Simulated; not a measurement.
# How long does PBE0 take for Zn5O5?

Zn5O5 has 10 atoms, and is taken here as neutral and with spin multiplicity 3, which need not be its ground state. A run at the PBE0-D4/def2-SVP level (225 basis functions) finished in 1.9 min, on 4 threads of an Arm Neoverse V1. Every run below took under five minutes.

Neighbour distances: Zn–Zn 2.77 Å, Zn–O 1.81 Å. Single points, computed with an electronic-structure code. Settings: def2-SVP (225 functions); unrestricted; no search from other starts. Each run used 4 threads of an Arm Neoverse V1.

| Method | Energy (hartree) | Wall time | Notes |
| --- | --- | --- | --- |
| LDA | −9254.47476 | 8.0 s | started from an earlier run |
| PBE-D4 | −9269.85964 | 16 s | started from an earlier run |
| PBE0-D4 | −9269.91223 | 1.9 min |  |

No ratio to PBE-D4 is drawn for PBE0-D4, since the runs differ in settings.

The PBE0-D4 run was launched with `dft run in.yaml --threads 4 --pin off --events-out ev --progress --plain --max-ram 6963MiB`.

Times are wall-clock times, each measured once on a host shared with other jobs, which makes it rough. The program was a development build of December 2026, and later builds may differ in speed. Results belong to these settings; their convergence is not shown here.
